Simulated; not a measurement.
# C5H6FNSi at 2 levels of theory: results, times and hardware

C5H6FNSi (SMILES N#CC1C=C(F)C[SiH2]1) has 14 atoms, and is taken here as neutral and with spin multiplicity 1. A run at the r²SCAN-D4/def2-SVP level (146 basis functions) finished in 2.6 s, on 4 threads of an Arm Neoverse V1. Every run below took under ten seconds.

Neighbour distances include: Si–C 1.91 to 1.94 Å, C–F 1.35 Å, C–N 1.14 Å, C–C 1.32 to 1.51 Å. Single points, computed with an electronic-structure code. Each one ran with 4 threads of an Arm Neoverse V1.

| Method | Basis | Energy (hartree) | Wall time | Notes |
| --- | --- | --- | --- | --- |
| r²SCAN-D4 | def2-SVP (146 functions) | −637.62524 | 2.6 s | no search from other starts |
| HF | STO-3G (50 functions) | −627.89143 | 0.24 s |  |

No ratio is drawn from the two times, since the runs differ in settings.

The r²SCAN-D4/def2-SVP run was launched with `dft run input.yaml --threads 4 --pin off --max-ram 7830MiB --events-out events.jsonl --progress --plain --runs-dir runs`.

Each time is the wall time of a single run on a shared host, where other jobs can slow it. The times of the program are those of a development build of December 2026. Unless noted, its times include a search for a lower state from other starts. The results hold for the settings shown, and need not be converged.
